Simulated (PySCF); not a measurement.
# How long does B3LYP take for C2H2BBrN2?

C2H2BBrN2 (SMILES C#[N+][BH-](Br)C#N) has 8 atoms, and is taken here as neutral and with spin multiplicity 1. An NMR calculation at the B3LYP/pcSseg-2 level (271 basis functions) finished in 33 s in PySCF, on 1 thread of an Arm Neoverse V2. Every run below took under a minute.

Neighbour distances include: B–Br 2.00 Å, C–N 1.14 to 1.16 Å, B–N 1.56 Å, B–C 1.57 Å. NMR calculations, run with PySCF 2.14.0 (with in-house routines). Settings: pcSseg-2 (271 functions); density fitting. Hardware for each run: 1 thread of an Arm Neoverse V2.
- OPBE: 39 s; mean C shielding 67.7 ppm, mean H shielding 26.82 ppm, HOMO–LUMO gap 3.15 eV
- PBE: 40 s; mean C shielding 60.2 ppm, mean H shielding 26.79 ppm, HOMO–LUMO gap 3.05 eV
- B3LYP: 33 s; mean C shielding 58.5 ppm, mean H shielding 27.16 ppm, HOMO–LUMO gap 4.75 eV
- PBE0: 26 s; mean C shielding 61.4 ppm, mean H shielding 27.01 ppm, HOMO–LUMO gap 5.27 eV
- ωB97X-D: 36 s; mean C shielding 60.8 ppm, mean H shielding 27.24 ppm, HOMO–LUMO gap 8.89 eV

On like hardware and at like settings, B3LYP took about 0.84 times as long as PBE. A ratio under one can come from fewer iterations or a quieter host. No ratio to PBE is drawn for PBE0 or ωB97X-D, because of possibly different loads on the hosts.

Each time is the wall time of a single run on a host shared with other jobs, which makes it rough. The results hold for the settings shown, and need not be converged.
